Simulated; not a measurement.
C6H5NO2: results and run times by method

C6H5NO2 (SMILES C=Cc1coc(C=O)n1) has 14 atoms, and is taken here as neutral and with spin multiplicity 1. A run at the CCSD(T)/def2-SVP level (151 basis functions) needed 2.2 min, on 2 threads of an Intel Xeon at 2.5 GHz (Skylake/Cascade Lake). Every run below took under five minutes.

Neighbour distances: C–O 1.21 to 1.36 Å, C–N 1.30 to 1.38 Å, C–C 1.34 to 1.47 Å, C–H 1.09 to 1.12 Å. Single points, run with an electronic-structure code. Hardware for each run: 2 threads of an Intel Xeon at 2.5 GHz (Skylake/Cascade Lake).

Method   Basis                       Energy (hartree)  Correlation energy (hartree)  Wall time  Notes
MP2      def2-TZVPP (349 functions)  −436.00012        −1.59089                      50 s       9 frozen orbitals
CCSD(T)  def2-SVP (151 functions)    −435.29655        −1.38795                      2.2 min    9 frozen orbitals

No ratio is drawn from the two times, since the runs differ in settings.

Another geometry was used too. Neighbour distances: C–O 1.20 to 1.35 Å, C–N 1.31 to 1.36 Å, C–C 1.33 to 1.46 Å, C–H 1.07 to 1.10 Å. Single point, computed with an electronic-structure code. Settings: def2-SVP (151 functions); no search from other starts. r²SCAN-D4 took 6.0 s on 2 threads of an Intel Xeon at 2.5 GHz (Skylake/Cascade Lake). Result: energy −436.23560 hartree, HOMO–LUMO gap 3.33 eV.

The CCSD(T)/def2-SVP run was launched with:
    dft run input.yaml --threads 2 --pin off --max-ram 5220MiB --events-out events.jsonl --progress --plain --runs-dir runs

Times are wall-clock times, each measured once on a shared host, where other jobs can slow it. The program was a development build of December 2026, and later builds may differ in speed. Unless noted, its times include a search for a lower state from other starts. Results belong to these settings; their convergence is not shown here.
